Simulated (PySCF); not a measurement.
CH6N2O2Si2 at 2 levels of theory: results, times and hardware

CH6N2O2Si2 has 13 atoms, and is taken here as neutral and with spin multiplicity 1. An NMR calculation at the PBE0/pcSseg-1 level (163 basis functions) finished in 24 s in PySCF, on 1 thread of an Arm Neoverse V1. Every run below took under five minutes.

Neighbour distances include: Si–Si 2.54 Å, Si–N 1.74 to 1.75 Å, Si–C 1.93 Å, C–O 1.21 to 1.34 Å. NMR calculations, computed with PySCF 2.14.0 (with in-house routines). Settings: density fitting. Each run used 1 thread of an Arm Neoverse V1.

Method  Basis                     Mean C shielding (ppm)  Mean H shielding (ppm)  HOMO–LUMO gap (eV)  Wall time  Notes
KT2     pcSseg-2 (350 functions)  5.7                     26.94                   3.81                80 s
PBE0    pcSseg-1 (163 functions)  −0.2                    27.32                   6.20                24 s       also field gradients and fields on a grid

No ratio is drawn from the two times, since the runs differ in settings.

Each time is the wall time of a single run on a shared host, where other jobs can slow it. Results belong to these settings; their convergence is not shown here.
